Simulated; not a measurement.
GaAlNH4Cl: results and run times by method

GaAlNH4Cl has 8 atoms, and is taken here as neutral and with spin multiplicity 1. A run at the r²SCAN-D4/def2-SVP level (102 basis functions) took 0.90 s, on 2 threads of an Intel Xeon 6975P-C (Granite Rapids). Every run below took under ten seconds.

Neighbour distances: Ga–Cl 2.21 Å, Al–N 1.80 Å, Al–H 1.54 Å, N–H 1.02 Å. No bond of normal length joins AlNH4 and GaCl, which come within 2.76 Å. Single points, computed with an electronic-structure code. Each one ran with 2 threads of an Intel Xeon 6975P-C (Granite Rapids).

Method     Basis                     Energy (hartree)  HOMO–LUMO gap (eV)  Wall time  Notes
r²SCAN-D4  def2-SVP (102 functions)  −2684.12052       4.11                0.90 s     no search from other starts
HF         STO-3G (45 functions)     −2650.58740       –                   0.50 s

No cost ratio is given, since the runs differ in settings.

The r²SCAN-D4/def2-SVP run was launched with:
    dft run input.yaml --threads 2 --pin off --max-ram 4350MiB --events-out events.jsonl --progress --plain --runs-dir runs

Times are wall-clock times, each measured once on a host shared with other jobs, which makes it rough. The times of the program are those of a development build of December 2026. Unless noted, its times include a search for a lower state from other starts. Results belong to these settings; their convergence is not shown here.
